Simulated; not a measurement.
# Si2NHClF: results and run times by method

Si2NHClF (SMILES F[Si]#[N+][SiH-]Cl) has 6 atoms, and is taken here as neutral and with spin multiplicity 1. A run at the r²SCAN-D4/def2-SVP level (87 basis functions) needed 1.2 s, on 1 thread of an Intel Xeon 6975P-C (Granite Rapids). Every run below took under ten seconds.

Neighbour distances: Si–Cl 2.01 Å, Si–F 1.66 Å, Si–N 1.61 to 1.72 Å, Si–H 1.45 Å. Single points, run with an electronic-structure code. Each run used 1 thread of an Intel Xeon 6975P-C (Granite Rapids).

| Method | Basis | Energy (hartree) | HOMO–LUMO gap (eV) | Wall time | Notes |
| --- | --- | --- | --- | --- | --- |
| r²SCAN-D4 | def2-SVP (87 functions) | −1193.85407 | 2.92 | 1.2 s | no search from other starts |
| HF | STO-3G (38 functions) | −1178.13263 | – | 0.18 s |  |

No cost ratio is given, since the runs differ in settings.

The r²SCAN-D4/def2-SVP run was launched with `dft run input.yaml --threads 1 --pin off --max-ram 2610MiB --events-out events.jsonl --progress --plain --runs-dir runs`.

Each time is the wall time of a single run on a shared host, where other jobs can slow it. The program was a development build of December 2026, and later builds may differ in speed. Unless noted, its times include a search for a lower state from other starts. The results hold for the settings shown, and need not be converged.
